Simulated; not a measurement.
# What PBEsol and HSE06 cost for BaSr8Ti9O27

The system is a periodic cell of composition BaSr8Ti9O27. A run at the HSE06 level (135 atoms, 1×1×1 k mesh) needed 65 s, on one NVIDIA GB200 GPU and 8 threads of an Arm Neoverse V2.

Cell: 135 atoms, space group Pmm2, edges of 11.696 Å, angles of 90°, 11.85 Å³ per atom. Single point with forces, populations and analysis of states, computed with an electronic-structure code. Settings: plane waves to 420 eV with PAW; a 1×1×1 k mesh; no spin polarisation. HSE06 took 65 s on one NVIDIA GB200 GPU and 8 threads of an Arm Neoverse V2. Result: gap 3.61 eV, largest force 0.025 eV/Å.

Starting cell: 135 atoms, edges of 11.703 Å, angles of 90°, 11.87 Å³ per atom. Relaxation of the atoms and part of the cell, computed with an electronic-structure code. Further output: populations. Settings: plane waves to 420 eV with PAW; a 1×1×1 shifted k mesh; no spin polarisation. PBEsol took 7.2 s on one NVIDIA GB200 GPU and 8 threads of an Arm Neoverse V2. Result: relaxed volume 11.85 Å³/atom, gap 2.76 eV.

The HSE06 run was launched with `dft run in.yaml --threads 8 --pin off --max-ram 118750MiB --runs-dir r --events-out ev --progress --plain --backend cuda --devices 0, --max-vram 170GiB`.

Times are wall-clock times, each measured once on a shared host, where other jobs can slow it. Other jobs may have used the GPU too. The program was a development build of December 2026, and later builds may differ in speed. Gaps are read on the k mesh, which can miss the band edges. Results belong to these settings; their convergence is not shown here.
